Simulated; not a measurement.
# Timings for CH2FSn: HF and r²SCAN

CH2FSn (SMILES [CH2]=[Sn+][F]) has 5 atoms, and is taken here with a charge of +1 and with spin multiplicity 1. A run at the r²SCAN-D4/def2-SVP level (64 basis functions) finished in 1.0 s, on 2 threads of an Intel Xeon Platinum 8259CL (Cascade Lake). Every run below took under ten seconds.

Neighbour distances: Sn–F 2.05 Å, Sn–C 2.26 Å, C–H 1.12 Å. Single points, computed with an electronic-structure code. Hardware for each run: 2 threads of an Intel Xeon Platinum 8259CL (Cascade Lake).
- r²SCAN-D4 (def2-SVP, 64 functions; no search from other starts; core potential): 1.0 s; energy −352.94976 hartree, HOMO–LUMO gap 1.83 eV
- HF (STO-3G, 39 functions): 0.56 s; energy −6099.53782 hartree

No ratio is drawn from the two times, since the runs differ in settings.

The r²SCAN-D4/def2-SVP run was launched with `dft run input.yaml --threads 2 --pin off --max-ram 4350MiB --events-out events.jsonl --progress --plain --runs-dir runs`.

Each time is the wall time of a single run on a host shared with other jobs, which makes it rough. The program was a development build of December 2026, and later builds may differ in speed. Unless noted, its times include a search for a lower state from other starts. Results belong to these settings; their convergence is not shown here.
